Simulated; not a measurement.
# Timings for CH2NaOSn: r²SCAN, CCSD(T) and more

CH2NaOSn has 6 atoms, and is taken here with a charge of −1 and with spin multiplicity 1. A run at the CCSD(T)/def2-SVPD level (109 basis functions) needed 29 s, on 2 threads of an Intel Xeon at 2.7 GHz. Every run below took under a minute.

Neighbour distances include: Na–Sn 2.95 Å, Sn–C 2.23 Å, Na–O 2.30 Å, Na–C 2.59 Å. Single points, run with an electronic-structure code. Settings: core potential. Hardware for each run: 2 threads of an Intel Xeon at 2.7 GHz.

| Method | Basis | Energy (hartree) | Correlation energy (hartree) | HOMO–LUMO gap (eV) | Wall time | Notes |
| --- | --- | --- | --- | --- | --- | --- |
| PBE0 | def2-TZVPD (186 functions) | −490.96874 | – | 1.53 | 7.5 s | also forces |
| MP2 | def2-TZVPPD (202 functions) | −490.04375 | −0.91505 | – | 15 s | 7 frozen orbitals |
| CCSD(T) | def2-SVPD (109 functions) | −489.45300 | −0.52021 | – | 29 s | 7 frozen orbitals |

No ratio to PBE0/def2-TZVPD is drawn for MP2/def2-TZVPPD or CCSD(T)/def2-SVPD, since the runs differ in settings. The highest filled level lies above zero in at least one run, where the extra charge is then held only by the finite basis.

Another geometry was used too. Neighbour distances include: Na–Sn 2.85 Å, Sn–C 2.14 Å, Na–O 2.51 Å, Na–C 2.54 Å. Single point, run with an electronic-structure code. Settings: def2-SVPD (109 functions); no search from other starts; core potential. r²SCAN-D4 took 2.1 s on 2 threads of an Intel Xeon at 2.7 GHz. Result: energy −490.99059 hartree.

The CCSD(T)/def2-SVPD run was launched with `dft run input.yaml --threads 2 --pin off --max-ram 4350MiB --events-out events.jsonl --progress --plain --runs-dir runs`.

Each time is the wall time of a single run on a shared host, where other jobs can slow it. The program was a development build of December 2026, and later builds may differ in speed. Unless noted, its times include a search for a lower state from other starts. The results hold for the settings shown, and need not be converged.
